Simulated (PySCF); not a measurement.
# The cost of calculations on C2H4BBrF2

C2H4BBrF2 (SMILES FB(F)CCBr) has 10 atoms, and is taken here as neutral and with spin multiplicity 1. An NMR calculation at the B3LYP/pcSseg-2 level (299 basis functions) took 69 s in PySCF, on 1 thread of an Arm Neoverse N1. Every run below took under five minutes.

Neighbour distances include: C–Br 1.95 Å, B–F 1.32 Å, C–C 1.51 Å, B–C 1.57 Å. NMR calculations, computed with PySCF 2.14.0 (with in-house routines). Settings: pcSseg-2 (299 functions); density fitting. Hardware for each run: 1 thread of an Arm Neoverse N1.

| Method | Mean C shielding (ppm) | Mean H shielding (ppm) | HOMO–LUMO gap (eV) | Wall time |
| --- | --- | --- | --- | --- |
| BLYP | 141.5 | 28.75 | 5.41 | 80 s |
| PBE | 147.0 | 28.55 | 5.48 | 80 s |
| B3LYP | 147.3 | 28.82 | 7.21 | 69 s |

At the same numerical settings on the same kind of machine, B3LYP took about 0.86 times as long as PBE. A ratio under one can come from fewer iterations or a quieter host.

Each time is the wall time of a single run on a shared host, where other jobs can slow it. Results belong to these settings; their convergence is not shown here.
